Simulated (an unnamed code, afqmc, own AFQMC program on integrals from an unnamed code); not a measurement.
How long does RPA@PBE take for WF?

WF has 2 atoms, and is taken here as neutral and with spin multiplicity 2. A run at the RPA@PBE/def2-TZVPP level (87 basis functions) needed 20 s in the unnamed code, on 1 thread of an AMD EPYC 7R13 (Zen 3).

Neighbour distances: W–F 1.84 Å. Single points, run with the unnamed code. Settings: unrestricted; core potential.

Method     Basis                       Energy (hartree)  Correlation energy (hartree)  Dipole (D)  Wall time  Hardware                                            Notes
PBE        def2-TZVPP (87 functions)   −166.80611        –                             –           21 s       1 thread, AMD EPYC 7R13 (Zen 3)
r²SCAN     def2-TZVPP (87 functions)   −166.86490        –                             1.74        74 s       1 thread, AMD EPYC 7R13 (Zen 3)                     also forces
HF         def2-TZVPP (87 functions)   −165.82179        –                             –           12 s       1 thread, AMD EPYC 7R13 (Zen 3)
B3LYP      def2-TZVPP (87 functions)   −166.88979        –                             –           26 s       1 thread, AMD EPYC 7R13 (Zen 3)
CAM-B3LYP  def2-TZVPP (87 functions)   −166.79027        –                             –           23 s       1 thread, AMD EPYC 7R13 (Zen 3)
ωB97M-V    def2-TZVPP (87 functions)   −166.74439        –                             1.79        64 s       1 thread, AMD EPYC 7R13 (Zen 3)                     also forces
B2PLYP     def2-TZVPP (87 functions)   −166.61501        –                             –           24 s       1 thread, AMD EPYC 7R13 (Zen 3)                     5 frozen orbitals
B2PLYP     def2-QZVPP (138 functions)  −166.63116        –                             –           58 s       1 × NVIDIA H100 + 2 threads, AMD EPYC 7R13 (Zen 3)  5 frozen orbitals
MP2        def2-SVP (46 functions)     −166.07342        −0.40137                      –           4.1 s      1 thread, Arm Neoverse V2                           no frozen orbitals; also forces
RPA@PBE    def2-TZVPP (87 functions)   −166.39265        −0.61679                      –           20 s       1 thread, AMD EPYC 7R13 (Zen 3)                     5 frozen orbitals

No ratio to PBE/def2-TZVPP is drawn for the higher levels, because of different hardware or settings or searches for a lower state. ⟨S²⟩ of the unrestricted determinant reaches 2.51, against 0.75 for a pure spin state.

Another geometry was used too. Neighbour distances: W–F 1.46 Å. The geometry need not be a minimum. Single point, run with afqmc (an in-house AFQMC program). Settings: def2-SVP (46 functions); unrestricted; 13 correlated electrons; integrals made beforehand. AFQMC/HF (phaseless, with the HF trial state; statistical error 2.84 millihartree) result: energy −165.79430 hartree.

The RPA@PBE/def2-TZVPP run was launched with:
    dft run in.yaml --threads 1 --pin off --events-out ev --progress --plain --max-ram 4096MiB --backend cpu

Times are wall-clock times, each measured once on a shared host, where other jobs can slow it. Other jobs may have used the GPU too. The unnamed code was a development build of December 2026, and later builds may differ in speed. Unless noted, its times include a search for a lower state from other starts. Results belong to these settings; their convergence is not shown here.
